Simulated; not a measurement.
# What PBE and CCSD(T) cost for C3H13InOSi

C3H13InOSi has 19 atoms, and is taken here as neutral and with spin multiplicity 1. A run at the CCSD(T)/def2-TZVP level (276 basis functions) finished in 4.3 min, on 8 threads of an Intel Xeon Platinum 8488C (Sapphire Rapids).

Neighbour distances include: In–O 2.25 Å, In–C 2.15 to 2.41 Å, Si–O 1.66 Å, In–H 2.10 Å. The geometry comes from a search for a transition state. Single points, computed with an electronic-structure code. Settings: core potential. Each one ran with 8 threads of an Intel Xeon Platinum 8488C (Sapphire Rapids).

| Method | Basis | Energy (hartree) | Dipole (D) | Wall time | Notes |
| --- | --- | --- | --- | --- | --- |
| LDA | def2-TZVPP | −673.87760 | 1.50 | 2.4 s | also forces |
| PBE-D4 | def2-TZVPP | −676.68377 | 1.55 | 2.9 s | also forces |
| B97M-V | def2-TZVPP | −676.99012 | 1.67 | 7.7 s | also forces |
| r²SCAN-D4 | def2-TZVPP | −677.01993 | 1.57 | 4.1 s | also forces |
| B3LYP-D4 | def2-TZVPP | −677.21199 | 1.51 | 6.4 s | also forces |
| PBE0-D4 | def2-TZVPP | −676.73514 | 1.51 | 6.2 s | also forces |
| ωB97M-V | def2-TZVPP | −676.89344 | 1.45 | 13 s | also forces |
| B2PLYP | def2-TZVPP | −676.57697 | – | 8.4 s |  |
| MP2 | def2-TZVPP | −675.49564 | – | 6.4 s |  |
| CCSD(T) | def2-TZVP (276 functions) | −675.55706 | – | 4.3 min |  |

On like hardware and at like settings, r²SCAN-D4/def2-TZVPP took about 1.4 times as long as PBE-D4/def2-TZVPP, and ωB97M-V/def2-TZVPP about 4.3 times. No ratio to PBE-D4/def2-TZVPP is drawn for B2PLYP/def2-TZVPP, MP2/def2-TZVPP or CCSD(T)/def2-TZVP, since the runs differ in settings.

The CCSD(T)/def2-TZVP run was launched with `dft run input.yaml --threads 8 --pin off --max-ram 18432MiB --backend cpu --events-out ev --progress --plain --runs-dir out`.

Times are wall-clock times, each measured once on a host shared with other jobs, which makes it rough. The program was a development build of December 2026, and later builds may differ in speed. Unless noted, its times include a search for a lower state from other starts. The results hold for the settings shown, and need not be converged.
